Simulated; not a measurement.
# Ti11B24: results and run times by method

The system is a supercell of composition Ti11B24. A run at the r²SCAN level (35 atoms, 3×2×2 k mesh) took 13 s, on 8 threads of an Intel Xeon Platinum 8259CL (Cascade Lake).

Cell: 35 atoms, edges of 6.064, 9.095 and 6.448 Å, angles of 90°, 90° and 120°, 8.80 Å³ per atom. Single points with forces, computed with an electronic-structure code. Settings: a 3×2×2 k mesh; no spin polarisation. Each one ran with 8 threads of an Intel Xeon Platinum 8259CL (Cascade Lake).
- LDA (plane waves to 420 eV with PAW (an earlier set)): 5.7 s; no gap, largest force 0.117 eV/Å
- PBEsol (plane waves to 420 eV with PAW (an earlier set)): 5.7 s; no gap, largest force 0.053 eV/Å
- r²SCAN (plane waves to 500 eV with PAW (an earlier set)): 13 s; no gap, largest force 0.024 eV/Å

No ratio to LDA is drawn for r²SCAN, since the runs differ in settings.

The r²SCAN run was launched with `dft run input.yaml --threads 8 --pin off --max-ram 18841MiB --backend cpu --events-out ev --progress --plain --runs-dir out`.

Times are wall-clock times, each measured once on a host shared with other jobs, which makes it rough. The times of the program are those of a development build of December 2026. The 3×2×2 mesh is coarse, and a denser one would cost more. The results hold for the settings shown, and need not be converged.
